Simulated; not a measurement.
# Timings for C2H3S: PBE, CCSD(T) and more

C2H3S has 6 atoms, and is taken here as neutral and with spin multiplicity 2. A run at the CCSD(T)/def2-TZVPP level (146 basis functions) took 48 s, on 2 threads of an Arm Neoverse V1. Every run below took under a minute.

Neighbour distances: C–S 1.62 to 1.83 Å, C–H 1.09 Å. Single points, computed with an electronic-structure code. Settings: def2-TZVPP (146 functions); unrestricted. Hardware for each run: 2 threads of an Arm Neoverse V1.
- PBE-D4: 2.0 s; energy −475.83321 hartree
- r²SCAN-D4: 4.9 s; energy −476.03219 hartree
- B3LYP-D4: 2.8 s; energy −476.13327 hartree
- PBE0-D4: 3.0 s; energy −475.87014 hartree
- ωB97M-V: 9.0 s; energy −476.04280 hartree
- CCSD(T) (7 frozen orbitals): 48 s; energy −475.45685 hartree, correlation energy −0.52780 hartree

No ratio to PBE-D4 is drawn for the higher levels, because of different settings or searches for a lower state.

The CCSD(T) run was launched with `dft run in.yaml --threads 2 --pin off --events-out ev --progress --plain --max-ram 4352MiB`.

Times are wall-clock times, each measured once on a host shared with other jobs, which makes it rough. The program was a development build of December 2026, and later builds may differ in speed. Unless noted, its times include a search for a lower state from other starts. The results hold for the settings shown, and need not be converged.
